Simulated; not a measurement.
What PBEsol and r²SCAN cost for Ba4F8

The system is a slab of composition Ba4F8. A run at the r²SCAN level (12 atoms, 6×6×1 k mesh) finished in 9.1 s, on 8 threads of an Intel Xeon at 2.7 GHz. Every run below took under ten seconds.

Cell: 12 atoms, edges of 4.340, 4.340 and 28.187 Å, angles of 90°, 90° and 60°. Single points with forces, computed with an electronic-structure code. Settings: no spin polarisation. Each one ran with 8 threads of an Intel Xeon at 2.7 GHz.

Method  Basis                         k mesh  Gap (eV)  Largest force (eV/Å)  Wall time
PBEsol  PAW (an earlier set), 420 eV  4×4×1   6.36      0.011                 3.9 s
r²SCAN  PAW (an earlier set), 500 eV  6×6×1   7.07      0.136                 9.1 s

No ratio is drawn from the two times, since the runs differ in settings.

The r²SCAN run was launched with:
    dft run input.yaml --threads 8 --pin off --max-ram 18432MiB --backend cpu --events-out ev --progress --plain --runs-dir out

Times are wall-clock times, each measured once on a shared host, where other jobs can slow it. The program was a development build of December 2026, and later builds may differ in speed. Gaps lie between the cell's highest filled and lowest empty level on the k mesh. Results belong to these settings; their convergence is not shown here.
